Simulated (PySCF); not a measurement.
# C4H12BN: results and run times by method

C4H12BN (SMILES CNBC(C)C) has 18 atoms, and is taken here as neutral and with spin multiplicity 1. An NMR calculation at the PBE0/6-31++G** level (180 basis functions) needed 18 s in PySCF, on 1 thread of an Intel Xeon Platinum 8488C (Sapphire Rapids).

Neighbour distances include: C–N 1.44 Å, B–N 1.38 Å, C–C 1.53 to 1.54 Å, B–C 1.60 Å. NMR calculations, run with PySCF 2.14.0 (with in-house routines). Settings: density fitting. Each one ran with 1 thread of an Intel Xeon Platinum 8488C (Sapphire Rapids).
- KT2 (ANO-RCC-VDZP, 144 functions; also field gradients): 54 s; mean C shielding 164.6 ppm, mean H shielding 29.59 ppm, HOMO–LUMO gap 6.03 eV
- PBE0 (6-31++G**, 180 functions): 18 s; mean C shielding 174.0 ppm, mean H shielding 29.72 ppm, HOMO–LUMO gap 7.55 eV

No cost ratio is given, since the runs differ in settings.

Each time is the wall time of a single run on a shared host, where other jobs can slow it. The results hold for the settings shown, and need not be converged.
